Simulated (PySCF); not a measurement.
# CH8O3Si3: results and run times by method

CH8O3Si3 (SMILES O=C[SiH2]O[SiH2]O[SiH3]) has 15 atoms, and is taken here as neutral and with spin multiplicity 1. A TDDFT calculation at the PBE0/def2-SVPD level (225 basis functions) needed 37 s in PySCF, on 1 thread of an Arm Neoverse V2. Every run below took under a minute.

Neighbour distances include: Si–O 1.61 to 1.63 Å, Si–C 1.92 Å, C–O 1.20 Å, Si–H 1.45 to 1.46 Å. TDDFT calculations with polarisability, computed with PySCF 2.14.0 (with in-house routines). Settings: density fitting. Each one ran with 1 thread of an Arm Neoverse V2.

| Method | Basis | Lowest singlet excitation (eV) | HOMO–LUMO gap (eV) | Wall time | Notes |
| --- | --- | --- | --- | --- | --- |
| LDA | pcSseg-1 (180 functions) | 2.99 | 2.65 | 17 s | 6 singlets and 2 triplets |
| PBE0 | def2-SVPD (225 functions) | 3.15 | 5.36 | 37 s | 6 singlets and 2 triplets; also fields on a grid |

No cost ratio is given, since the runs differ in settings.

Times are wall-clock times, each measured once on a shared host, where other jobs can slow it. The results hold for the settings shown, and need not be converged.
